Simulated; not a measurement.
# Timings for C2GeP: PBE0 and CCSD(T)

C2GeP (SMILES P#C[C]#[Ge+]) has 4 atoms, and is taken here with a charge of +1 and with spin multiplicity 3, which need not be its ground state. A run at the CCSD(T)/def2-TZVPP level (152 basis functions) took 1.8 min, on 1 thread of an Arm Neoverse V1. Every run below took under five minutes.

Neighbour distances: Ge–C 1.87 Å, C–P 1.65 Å, C–C 1.27 Å. Single points, computed with an electronic-structure code. Settings: unrestricted. Each run used 1 thread of an Arm Neoverse V1.
- PBE0 (def2-TZVPD, 171 functions; also forces): 16 s; energy −2493.71598 hartree
- CCSD(T) (def2-TZVPP, 152 functions; 16 frozen orbitals): 1.8 min; energy −2492.16634 hartree, correlation energy −0.62715 hartree

No cost ratio is given, since the runs differ in settings. ⟨S²⟩ of the unrestricted determinant reaches 2.43, against 2.00 for a pure spin state.

The CCSD(T)/def2-TZVPP run was launched with `dft run input.yaml --threads 1 --pin off --max-ram 2610MiB --events-out events.jsonl --progress --plain --runs-dir runs`.

Each time is the wall time of a single run on a host shared with other jobs, which makes it rough. The times of the program are those of a development build of December 2026. Unless noted, its times include a search for a lower state from other starts. Results belong to these settings; their convergence is not shown here.
